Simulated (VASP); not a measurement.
# How long does r²SCAN take for PtGe?

The system is a crystal of composition PtGe. A run at the r²SCAN level (8 atoms, 6×8×6 k mesh) needed 6.0 min in VASP, with 4 MPI ranks on an AMD EPYC 9R45 (Zen 5). Every run below took under ten minutes.

Cell: 8 atoms, space group Pnma, edges of 5.819, 3.753 and 6.184 Å, angles of 90°, 16.88 Å³ per atom. Single points with forces and stress, run with VASP 6.6.1. Settings: plane waves to 520 eV with PAW (Ge_d, Pt); a 6×8×6 k mesh; no spin polarisation.

| Method | Gap (eV) | Pressure (GPa) | Largest force (eV/Å) | Wall time | Hardware | Notes |
| --- | --- | --- | --- | --- | --- | --- |
| PBE | none | 0.0 | 0.005 | 2.5 min | 4 MPI ranks, Intel Xeon 6975P-C (Granite Rapids) | also bands on a path |
| PBEsol | none | −6.6 | 0.058 | 81 s | 4 MPI ranks, Intel Xeon 6975P-C (Granite Rapids) |  |
| r²SCAN | none | −4.6 | 0.154 | 6.0 min | 4 MPI ranks, AMD EPYC 9R45 (Zen 5) |  |

No ratio to PBE is drawn for r²SCAN, since the runs differ in hardware and settings.

The r²SCAN run was launched with `mpirun -np 4 vasp_std > vasp.out`.

Each time is the wall time of a single run on a shared host, where other jobs can slow it. Results belong to these settings; their convergence is not shown here.
